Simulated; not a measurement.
# AlSnSiH3F2 at 2 levels of theory: results, times and hardware

AlSnSiH3F2 has 8 atoms, and is taken here as neutral and with spin multiplicity 1. A run at the r²SCAN-D4/def2-SVP level (105 basis functions) took 1.3 s, on 2 threads of an Intel Xeon 6975P-C (Granite Rapids). Every run below took under ten seconds.

Neighbour distances include: Sn–Si 2.64 Å, Al–Sn 2.87 Å, Si–F 1.66 Å, Al–F 1.65 Å. Single points, computed with an electronic-structure code. Each one ran with 2 threads of an Intel Xeon 6975P-C (Granite Rapids).

| Method | Basis | Energy (hartree) | HOMO–LUMO gap (eV) | Wall time | Notes |
| --- | --- | --- | --- | --- | --- |
| r²SCAN-D4 | def2-SVP (105 functions) | −947.37853 | 1.21 | 1.3 s | no search from other starts; core potential |
| HF | STO-3G (58 functions) | −6685.66144 | – | 0.48 s |  |

No cost ratio is given, since the runs differ in settings.

The r²SCAN-D4/def2-SVP run was launched with `dft run input.yaml --threads 2 --pin off --max-ram 4350MiB --events-out events.jsonl --progress --plain --runs-dir runs`.

Each time is the wall time of a single run on a shared host, where other jobs can slow it. The times of the program are those of a development build of December 2026. Unless noted, its times include a search for a lower state from other starts. The results hold for the settings shown, and need not be converged.
